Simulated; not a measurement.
# What PBE and CCSD(T) cost for CH5FOSi2

CH5FOSi2 (SMILES O[Si]1(F)C[SiH2]1) has 10 atoms, and is taken here as neutral and with spin multiplicity 1. A run at the CCSD(T)/def2-TZVPP level (247 basis functions) needed 2.7 min, on 4 threads of an Arm Neoverse V1. Every run below took under five minutes.

Neighbour distances include: Si–Si 2.23 Å, Si–F 1.60 Å, Si–O 1.63 Å, Si–C 1.85 to 1.95 Å. Single points, run with an electronic-structure code. Hardware for each run: 4 threads of an Arm Neoverse V1.

| Method | Basis | Energy (hartree) | Correlation energy (hartree) | HOMO–LUMO gap (eV) | Dipole (D) | Wall time | Notes |
| --- | --- | --- | --- | --- | --- | --- | --- |
| PBE-D4 | def2-TZVPP (247 functions) | −794.83679 | – | 4.52 | 1.70 | 2.8 s | also forces |
| r²SCAN-D4 | def2-TZVPP (247 functions) | −795.20882 | – | 5.08 | 1.72 | 6.0 s | also forces |
| B3LYP-D4 | def2-TZVPP (247 functions) | −795.41412 | – | 6.05 | 1.64 | 5.0 s | also forces |
| PBE0-D4 | def2-TZVPP (247 functions) | −794.89769 | – | 6.48 | – | 3.4 s |  |
| ωB97X-V | def2-TZVPP (247 functions) | −795.19523 | – | 10.74 | – | 9.0 s |  |
| B2PLYP | def2-TZVPP (247 functions) | −794.97951 | – | – | – | 6.0 s | 13 frozen orbitals |
| MP2 | def2-QZVPP (461 functions) | −794.13306 | −0.96720 | – | – | 22 s | 13 frozen orbitals |
| CCSD(T) | def2-TZVPP (247 functions) | −794.10093 | −0.96345 | – | – | 2.7 min | 13 frozen orbitals |

On like hardware and at like settings, r²SCAN-D4/def2-TZVPP took about 2.2 times as long as PBE-D4/def2-TZVPP, and B3LYP-D4/def2-TZVPP about 1.8 times. No ratio to PBE-D4/def2-TZVPP is drawn for the other higher levels, since the runs differ in settings.

The CCSD(T)/def2-TZVPP run was launched with `dft run in.yaml --threads 4 --pin off --events-out ev --progress --plain --max-ram 10444MiB`.

Times are wall-clock times, each measured once on a shared host, where other jobs can slow it. The program was a development build of December 2026, and later builds may differ in speed. Unless noted, its times include a search for a lower state from other starts. Results belong to these settings; their convergence is not shown here.
